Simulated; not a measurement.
# CH4ClMoNO2: results and run times by method

CH4ClMoNO2 (SMILES C[N]=[Mo](=[O])([OH])[Cl]) has 10 atoms, and is taken here as neutral and with spin multiplicity 3, which need not be its ground state. A run at the CCSD(T)/def2-SVP level (125 basis functions) needed 81 s, on 2 threads of an Intel Xeon 6975P-C (Granite Rapids). Every run below took under five minutes.

Neighbour distances include: Mo–Cl 2.30 Å, Mo–O 1.66 to 1.88 Å, Mo–N 1.93 Å, C–N 1.41 Å. Single points, run with an electronic-structure code. Settings: unrestricted; core potential. Hardware for each run: 2 threads of an Intel Xeon 6975P-C (Granite Rapids).
- MP2 (def2-TZVPP, 278 functions; 9 frozen orbitals): 50 s; energy −773.14614 hartree, correlation energy −1.56849 hartree
- CCSD(T) (def2-SVP, 125 functions; 9 frozen orbitals): 81 s; energy −772.31648 hartree, correlation energy −1.23084 hartree

No cost ratio is given, since the runs differ in settings.

Another geometry was used too. Neighbour distances include: Mo–Cl 2.28 Å, Mo–O 1.67 to 1.89 Å, Mo–N 1.72 Å, C–N 1.42 Å. Single point, run with an electronic-structure code. Settings: def2-SVP (125 functions); unrestricted; core potential. ωB97M-V took 62 s on 8 threads of an Arm Neoverse V1. Result: energy −773.58981 hartree.

The CCSD(T)/def2-SVP run was launched with `dft run input.yaml --threads 2 --pin off --max-ram 5220MiB --events-out events.jsonl --progress --plain --runs-dir runs`.

Each time is the wall time of a single run on a host shared with other jobs, which makes it rough. The times of the program are those of a development build of December 2026. Unless noted, its times include a search for a lower state from other starts. The results hold for the settings shown, and need not be converged.
